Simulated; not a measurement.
# AlBH3SO at 6 levels of theory: results, times and hardware

AlBH3SO has 7 atoms, and is taken here with a charge of −1 and with spin multiplicity 1. A run at the CCSD(T)/def2-TZVPPD level (227 basis functions) finished in 57 s, on 2 threads of an Intel Xeon Platinum 8488C (Sapphire Rapids).

Neighbour distances: B–S 1.77 Å, Al–O 1.64 Å, S–H 1.35 Å, B–H 1.19 to 1.20 Å. No bond of normal length joins BH3S and AlO, which come within 3.75 Å. Single points, run with an electronic-structure code. Settings: def2-TZVPPD (227 functions). Hardware for each run: 2 threads of an Intel Xeon Platinum 8488C (Sapphire Rapids).
- PBE-D4: 3.0 s; energy −742.19727 hartree
- r²SCAN-D4: 4.2 s; energy −742.50642 hartree
- B3LYP-D4: 3.0 s; energy −742.68026 hartree
- PBE0-D4: 3.1 s; energy −742.24495 hartree, HOMO–LUMO gap 2.27 eV
- ωB97M-V: 7.5 s; energy −742.54156 hartree
- CCSD(T) (12 frozen orbitals): 57 s; energy −741.51496 hartree, correlation energy −0.68765 hartree

With matching settings and hardware, r²SCAN-D4 took about 1.4 times as long as PBE-D4, ωB97M-V about 2.5 times and CCSD(T) about 19 times.

The CCSD(T) run was launched with `dft run in.yaml --threads 2 --pin off --events-out ev --progress --plain --max-ram 4352MiB`.

Times are wall-clock times, each measured once on a host shared with other jobs, which makes it rough. The program was a development build of December 2026, and later builds may differ in speed. Unless noted, its times include a search for a lower state from other starts. The results hold for the settings shown, and need not be converged.
